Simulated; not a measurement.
C3H6Cl2: results and run times by method

C3H6Cl2 (SMILES CCC(Cl)Cl) has 11 atoms, and is taken here as neutral and with spin multiplicity 3, which need not be its ground state. A run at the ωB97/6-31G* level (90 basis functions) took 16 s, on 4 threads of an Arm Neoverse V1.

Neighbour distances: C–Cl 1.78 Å, C–C 1.51 to 1.52 Å, C–H 1.09 Å. Single points, run with an electronic-structure code. Settings: unrestricted. Each one ran with 4 threads of an Arm Neoverse V1.

Method  Basis                       Energy (hartree)  Dipole (D)  Wall time  Notes
PBEsol  def2-TZVPP (261 functions)  −1035.75751       1.94        76 s       also forces
ωB97    6-31G* (90 functions)       −1038.01870       –           16 s

No cost ratio is given, since the runs differ in settings.

The ωB97/6-31G* run was launched with:
    dft run in.yaml --threads 4 --pin off --events-out ev --progress --plain --max-ram 10444MiB

Each time is the wall time of a single run on a shared host, where other jobs can slow it. The program was a development build of December 2026, and later builds may differ in speed. Unless noted, its times include a search for a lower state from other starts. The results hold for the settings shown, and need not be converged.
